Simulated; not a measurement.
# What PBE and PBE0 cost for OsPt3

OsPt3 has 4 atoms, and is taken here with a charge of +1 and with spin multiplicity 2. A run at the PBE0-D4/def2-TZVP level (160 basis functions) needed 22 s, on 4 threads of an Arm Neoverse V1, building on an earlier run.

Neighbour distances: Os–Pt 2.27 Å. Single points, run with an electronic-structure code. Settings: def2-TZVP (160 functions); unrestricted; no search from other starts; core potential; started from an earlier run. Each one ran with 4 threads of an Arm Neoverse V1.

| Method | Energy (hartree) | Wall time |
| --- | --- | --- |
| PBE-D4 | −448.65651 | 12 s |
| r²SCAN-D4 | −448.63572 | 44 s |
| PBE0-D4 | −448.36596 | 22 s |

No ratio to PBE-D4 is drawn for r²SCAN-D4 or PBE0-D4, because of a start from an earlier run. ⟨S²⟩ of the unrestricted determinant reaches 2.78, against 0.75 for a pure spin state.

The PBE0-D4 run was launched with `dft run in.yaml --threads 4 --pin off --events-out ev --progress --plain --max-ram 3916MiB`.

Times are wall-clock times, each measured once on a host shared with other jobs, which makes it rough. The times of the program are those of a development build of December 2026. The results hold for the settings shown, and need not be converged.
